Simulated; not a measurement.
# The cost of calculations on CH3BClLiSi

CH3BClLiSi has 8 atoms, and is taken here as neutral and with spin multiplicity 1. A run at the r²SCAN-D4/def2-SVP level (88 basis functions) finished in 6.0 s, on 1 thread of an AMD EPYC (Zen 3). Every run below took under ten seconds.

Neighbour distances include: Si–Cl 2.05 Å, Si–C 1.83 Å, B–C 1.36 Å, Li–C 2.00 Å. Single points, computed with an electronic-structure code. Hardware for each run: 1 thread of an AMD EPYC (Zen 3).

| Method | Basis | Energy (hartree) | Wall time | Notes |
| --- | --- | --- | --- | --- |
| r²SCAN-D4 | def2-SVP (88 functions) | −821.59357 | 6.0 s | no search from other starts |
| HF | STO-3G (36 functions) | −811.03327 | 0.97 s |  |

No ratio is drawn from the two times, since the runs differ in settings.

The r²SCAN-D4/def2-SVP run was launched with `dft run input.yaml --threads 1 --pin off --max-ram 2610MiB --events-out events.jsonl --progress --plain --runs-dir runs`.

Each time is the wall time of a single run on a host shared with other jobs, which makes it rough. The times of the program are those of a development build of December 2026. Unless noted, its times include a search for a lower state from other starts. Results belong to these settings; their convergence is not shown here.
